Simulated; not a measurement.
# What HF and r²SCAN cost for CH2NaOZn

CH2NaOZn has 6 atoms, and is taken here as neutral and with spin multiplicity 2. A run at the r²SCAN-D4/def2-SVP level (84 basis functions) needed 3.6 s, on 2 threads of an Arm Neoverse V2. Every run below took under a minute.

Neighbour distances include: Na–Zn 3.14 Å, Zn–C 2.10 Å, Na–O 2.20 Å, C–O 1.17 Å. Single points, computed with an electronic-structure code. Settings: unrestricted. Each one ran with 2 threads of an Arm Neoverse V2.
- r²SCAN-D4 (def2-SVP, 84 functions; no search from other starts): 3.6 s; energy −2055.57162 hartree
- HF (STO-3G, 39 functions): 11 s; energy −2029.53184 hartree

No ratio is drawn from the two times, since the runs differ in settings. ⟨S²⟩ of the unrestricted determinant reaches 2.78, against 0.75 for a pure spin state.

The r²SCAN-D4/def2-SVP run was launched with `dft run input.yaml --threads 2 --pin off --max-ram 4350MiB --events-out events.jsonl --progress --plain --runs-dir runs`.

Each time is the wall time of a single run on a host shared with other jobs, which makes it rough. The program was a development build of December 2026, and later builds may differ in speed. Unless noted, its times include a search for a lower state from other starts. The results hold for the settings shown, and need not be converged.
